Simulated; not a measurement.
# How long does PBE0 take for Li6N2?

Li6N2 has 8 atoms, and is taken here with a charge of −1 and with spin multiplicity 2. A run at the PBE0-D4/def2-TZVPD level (176 basis functions) needed 10 s, on 4 threads of an Arm Neoverse V2, building on an earlier run.

Neighbour distances: N–N 1.42 Å, Li–N 1.70 to 1.90 Å, Li–Li 2.61 to 3.15 Å. Single points, run with an electronic-structure code. Settings: def2-TZVPD (176 functions); unrestricted; no search from other starts; started from an earlier run. Hardware for each run: 4 threads of an Arm Neoverse V2.
- PBE-D4: 4.2 s; energy −154.48197 hartree
- r²SCAN-D4: 21 s; energy −154.64120 hartree
- PBE0-D4: 10 s; energy −154.48535 hartree

No ratio to PBE-D4 is drawn for r²SCAN-D4 or PBE0-D4, because of a start from an earlier run. The highest filled level lies above zero in at least one run, where the extra charge is then held only by the finite basis. ⟨S²⟩ of the unrestricted determinant reaches 1.01, against 0.75 for a pure spin state.

The PBE0-D4 run was launched with `dft run in.yaml --threads 4 --pin off --events-out ev --progress --plain --max-ram 3916MiB`.

Each time is the wall time of a single run on a host shared with other jobs, which makes it rough. The times of the program are those of a development build of December 2026. The results hold for the settings shown, and need not be converged.
